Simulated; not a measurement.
# Timings for Al15SiN16: PBE, HSE06 and more

The system is a supercell of composition Al15SiN16 with a charge of +1 per cell. A run at the HSE06 level (32 atoms, 1×1×1 shifted k mesh) finished in 12 s, on one NVIDIA H100 GPU and 2 threads of an AMD EPYC 7R13 (Zen 3), building on an earlier run.

Cell: 32 atoms, edges of 6.260, 6.260 and 10.035 Å, angles of 90°, 90° and 120°, 10.64 Å³ per atom. Single points with forces, run with an electronic-structure code. Settings: a 1×1×1 shifted k mesh; no spin polarisation. Hardware for each run: one NVIDIA H100 GPU and 2 threads of an AMD EPYC 7R13 (Zen 3).
- PBE (plane waves to 550 eV with PAW (an earlier set)): 1.6 s; gap 5.72 eV, largest force 0.016 eV/Å
- r²SCAN (plane waves to 500 eV with PAW (an earlier set)): 1.8 s; gap 6.36 eV, largest force 0.096 eV/Å
- HSE06 (plane waves to 420 eV with PAW (an earlier set); started from an earlier run; also populations and analysis of states): 12 s; gap 7.10 eV, largest force 0.133 eV/Å

No ratio to PBE is drawn for r²SCAN or HSE06, since the runs differ in settings.

Times are wall-clock times, each measured once on a host shared with other jobs, which makes it rough. Other jobs may have used the GPU too. The program was a development build of December 2026, and later builds may differ in speed. Gaps lie between the cell's highest filled and lowest empty level on the k mesh. The 1×1×1 mesh is coarse, and a denser one would cost more. Results belong to these settings; their convergence is not shown here.
